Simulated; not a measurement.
# Timings for WCl2: PBE, CCSDT(Q) and more

WCl2 has 3 atoms, and is taken here as neutral and with spin multiplicity 5, which need not be its ground state. A run at the CCSDT(Q)/def2-SVP level (68 basis functions) finished in 39 s, on one NVIDIA H100 GPU and 2 threads of an AMD EPYC 7R13 (Zen 3). Every run below took under a minute.

Neighbour distances: W–Cl 2.27 Å. Single points, computed with an electronic-structure code. Settings: def2-SVP (68 functions); unrestricted; core potential.

| Method | Energy (hartree) | Correlation energy (hartree) | Wall time | Hardware | Notes |
| --- | --- | --- | --- | --- | --- |
| PBE | −986.87640 | – | 14 s | 1 thread, AMD EPYC 7R13 (Zen 3) |  |
| r²SCAN | −987.20597 | – | 12 s | 1 thread, AMD EPYC 7R13 (Zen 3) |  |
| HF | −985.19742 | – | 2.4 s | 1 thread, AMD EPYC 7R13 (Zen 3) |  |
| B3LYP | −987.26403 | – | 3.2 s | 1 thread, AMD EPYC 7R13 (Zen 3) |  |
| PBE0 | −986.90951 | – | 3.5 s | 1 thread, AMD EPYC 7R13 (Zen 3) |  |
| ωB97M-V | −987.08364 | – | 35 s | 1 thread, AMD EPYC 7R13 (Zen 3) |  |
| PBE-QIDH | −986.50125 | – | 4.9 s | 1 thread, AMD EPYC 7R13 (Zen 3) | 14 frozen orbitals |
| RPA@PBE | −985.74853 | −0.59796 | 18 s | 1 thread, AMD EPYC 7R13 (Zen 3) | 14 frozen orbitals |
| CCSD(T) | −985.58397 | −0.38655 | 22 s | 1 thread, AMD EPYC 7R13 (Zen 3) | 14 frozen orbitals |
| CCSDT(Q) | −985.58585 | −0.38843 | 39 s | 1 × NVIDIA H100 + 2 threads, AMD EPYC 7R13 (Zen 3) | 14 frozen orbitals |

No ratio to PBE is drawn for the higher levels, because of different hardware or searches for a lower state. CCSDT(Q) lies 1.88 millihartree below CCSD(T).

The CCSDT(Q) run was launched with `dft run in.yaml --threads 2 --pin off --events-out ev --progress --plain --max-ram 24576MiB --backend cuda --devices 0, --max-vram 18GiB`.

Each time is the wall time of a single run on a host shared with other jobs, which makes it rough. Other jobs may have used the GPU too. The program was a development build of December 2026, and later builds may differ in speed. Unless noted, its times include a search for a lower state from other starts. The results hold for the settings shown, and need not be converged.
